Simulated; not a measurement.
# Timings for Al4As4: r²SCAN and HSE06

The system is an interface cell of composition Al4As4. A run at the HSE06 level (8 atoms, 3×4×2 k mesh) needed 24 s, on one NVIDIA H100 GPU and 2 threads of an AMD EPYC 7R13 (Zen 3). Every run below took under a minute.

Cell: 8 atoms, edges of 6.570, 3.989 and 6.945 Å, angles of 90°. Single points with forces, populations and analysis of states, run with an electronic-structure code. Settings: a 3×4×2 k mesh; no spin polarisation. Hardware for each run: one NVIDIA H100 GPU and 2 threads of an AMD EPYC 7R13 (Zen 3).

| Method | Basis | Gap (eV) | Largest force (eV/Å) | Wall time |
| --- | --- | --- | --- | --- |
| r²SCAN | PAW, 500 eV | 2.09 | 0.011 | 8.7 s |
| HSE06 | PAW, 420 eV | 2.37 | 0.010 | 24 s |

No ratio is drawn from the two times, since the runs differ in settings.

The HSE06 run was launched with `dft run in.yaml --threads 2 --pin off --max-ram 30400MiB --runs-dir r --events-out ev --progress --plain --backend cuda --devices 0, --max-vram 18GiB`.

Times are wall-clock times, each measured once on a host shared with other jobs, which makes it rough. Other jobs may have used the GPU too. The times of the program are those of a development build of December 2026. Gaps lie between the cell's highest filled and lowest empty level on the k mesh. Results belong to these settings; their convergence is not shown here.
